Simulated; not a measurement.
# What r²SCAN and HSE06 cost for NaIn16O24

The system is a supercell of composition NaIn16O24 with a charge of +1 per cell. A run at the HSE06 level (41 atoms, 1×1×1 shifted k mesh) finished in 9.9 s, on one NVIDIA H100 GPU and 4 threads of an AMD EPYC 7R13 (Zen 3).

Cell: 41 atoms, edges of 8.800 Å, angles of 109.5°, 12.80 Å³ per atom. Single points with forces, populations and analysis of states, run with an electronic-structure code. Settings: a 1×1×1 shifted k mesh; no spin polarisation; symmetry off. Each one ran with one NVIDIA H100 GPU and 4 threads of an AMD EPYC 7R13 (Zen 3).

| Method | Basis | Gap (eV) | Largest force (eV/Å) | Wall time |
| --- | --- | --- | --- | --- |
| r²SCAN | PAW, 500 eV | 4.28 | 0.073 | 3.8 s |
| HSE06 | PAW, 420 eV | 5.28 | 0.092 | 9.9 s |

No cost ratio is given, since the runs differ in settings.

The HSE06 run was launched with `dft run in.yaml --threads 4 --pin off --max-ram 42750MiB --runs-dir r --events-out ev --progress --plain --backend cuda --devices 0, --max-vram 37GiB`.

Each time is the wall time of a single run on a host shared with other jobs, which makes it rough. Other jobs may have used the GPU too. The times of the program are those of a development build of December 2026. Gaps lie between the cell's highest filled and lowest empty level on the k mesh. The 1×1×1 mesh is coarse, and a denser one would cost more. Results belong to these settings; their convergence is not shown here.
